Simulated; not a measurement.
# C6H12O: results and run times by method

C6H12O (SMILES CC1(O)CCCC1) has 19 atoms, and is taken here as neutral and with spin multiplicity 1. A run at the CCSD(T)/def2-TZVPP level (385 basis functions) needed 31 s, on one NVIDIA H100 GPU and 2 threads of an AMD EPYC 7R13 (Zen 3). Every run below took under a minute.

Neighbour distances: C–O 1.43 Å, C–C 1.51 to 1.55 Å, O–H 0.96 Å, C–H 1.09 to 1.10 Å. Single points, computed with an electronic-structure code. Hardware for each run: one NVIDIA H100 GPU and 2 threads of an AMD EPYC 7R13 (Zen 3).

| Method | Basis | Energy (hartree) | Correlation energy (hartree) | HOMO–LUMO gap (eV) | Dipole (D) | Wall time | Notes |
| --- | --- | --- | --- | --- | --- | --- | --- |
| LDA | def2-TZVPP (385 functions) | −308.45318 | – | 6.03 | – | 11 s |  |
| revPBE-D4 | def2-TZVPP (385 functions) | −311.16132 | – | 6.09 | – | 12 s |  |
| B97M-V | def2-TZVPP (385 functions) | −311.20003 | – | 6.71 | – | 13 s |  |
| r²SCAN-D4 | def2-TZVPP (385 functions) | −311.03207 | – | 7.07 | 1.39 | 13 s | also forces |
| HSE06-D4 | def2-TZVPP (385 functions) | −310.83823 | – | 7.72 | – | 12 s |  |
| PBE0-D4 | def2-TZVPP (385 functions) | −310.85759 | – | 8.50 | – | 11 s |  |
| r²SCANh-D4 | def2-TZVPP (385 functions) | −311.02095 | – | 7.92 | – | 10 s |  |
| PBE-QIDH | def2-TZVPP (385 functions) | −310.80660 | – | – | – | 14 s | 7 frozen orbitals |
| MP2 | def2-QZVPP (759 functions) | −310.55234 | −1.36014 | – | – | 11 s | 7 frozen orbitals |
| RPA@PBE | def2-TZVPP (385 functions) | −311.19636 | −2.08500 | – | – | 11 s | 7 frozen orbitals |
| CCSD(T) | def2-TZVPP (385 functions) | −310.56639 | −1.38830 | – | – | 31 s | 7 frozen orbitals |

No ratio to LDA/def2-TZVPP is drawn for the higher levels, because of different settings or a GPU on a shared host. A busy host probably lengthened several of these runs.

The CCSD(T)/def2-TZVPP run was launched with `dft run in.yaml --threads 2 --pin off --events-out ev --progress --plain --max-ram 32768MiB --backend cuda --devices 0, --max-vram 18GiB`.

Times are wall-clock times, each measured once on a shared host, where other jobs can slow it. Other jobs may have used the GPU too. The program was a development build of December 2026, and later builds may differ in speed. Unless noted, its times include a search for a lower state from other starts. Results belong to these settings; their convergence is not shown here.
